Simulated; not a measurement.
Timings for C4H4ClFO: r²SCAN, CCSD(T) and more

C4H4ClFO (SMILES FC1(Cl)C=COC1) has 11 atoms, and is taken here as neutral and with spin multiplicity 1. A run at the CCSD(T)/def2-SVP level (122 basis functions) took 22 s, on 2 threads of an Intel Xeon at 2.7 GHz.

Neighbour distances include: C–Cl 1.81 Å, C–F 1.36 Å, C–O 1.34 to 1.42 Å, C–C 1.34 to 1.54 Å. Single points, computed with an electronic-structure code. Hardware for each run: 2 threads of an Intel Xeon at 2.7 GHz.

Method   Basis                       Energy (hartree)  Correlation energy (hartree)  Wall time  Notes
MP2      def2-TZVPP (284 functions)  −789.01478        −1.30571                      13 s       11 frozen orbitals
CCSD(T)  def2-SVP (122 functions)    −788.26124        −1.10150                      22 s       11 frozen orbitals

No ratio is drawn from the two times, since the runs differ in settings.

Another geometry was used too. Neighbour distances include: C–Cl 1.80 Å, C–F 1.37 Å, C–O 1.35 to 1.42 Å, C–C 1.33 to 1.54 Å. Single point, computed with an electronic-structure code. Settings: def2-SVP (122 functions); no search from other starts. r²SCAN-D4 took 2.1 s on 2 threads of an Intel Xeon at 2.7 GHz. Result: energy −789.47371 hartree.

The CCSD(T)/def2-SVP run was launched with:
    dft run input.yaml --threads 2 --pin off --max-ram 4350MiB --events-out events.jsonl --progress --plain --runs-dir runs

Each time is the wall time of a single run on a shared host, where other jobs can slow it. The program was a development build of December 2026, and later builds may differ in speed. Unless noted, its times include a search for a lower state from other starts. The results hold for the settings shown, and need not be converged.
